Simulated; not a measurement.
# How long does CCSD(T) take for C8H6O?

C8H6O (SMILES C#Cc1cocc1C=C) has 15 atoms, and is taken here as neutral and with spin multiplicity 1. A run at the CCSD(T)/def2-SVP level (156 basis functions) needed 50 s, on 4 threads of an Arm Neoverse V1.

Neighbour distances: C–O 1.35 to 1.36 Å, C–C 1.22 to 1.46 Å, C–H 1.07 to 1.10 Å. Single points, computed with an electronic-structure code. Each one ran with 4 threads of an Arm Neoverse V1.
- MP2 (def2-TZVPP, 363 functions; 9 frozen orbitals): 14 s; energy −382.79936 hartree, correlation energy −1.47605 hartree
- CCSD(T) (def2-SVP, 156 functions; 9 frozen orbitals): 50 s; energy −382.20964 hartree, correlation energy −1.31375 hartree

No ratio is drawn from the two times, since the runs differ in settings.

Another geometry was used too. Neighbour distances: C–O 1.34 Å, C–C 1.20 to 1.45 Å, C–H 1.05 to 1.08 Å. Single point, run with an electronic-structure code. Settings: def2-SVP (156 functions); no search from other starts. r²SCAN-D4 took 2.1 s on 4 threads of an Arm Neoverse V1. Result: energy −383.06588 hartree.

The CCSD(T)/def2-SVP run was launched with `dft run input.yaml --threads 4 --pin off --max-ram 7830MiB --events-out events.jsonl --progress --plain --runs-dir runs`.

Times are wall-clock times, each measured once on a shared host, where other jobs can slow it. The program was a development build of December 2026, and later builds may differ in speed. Unless noted, its times include a search for a lower state from other starts. The results hold for the settings shown, and need not be converged.
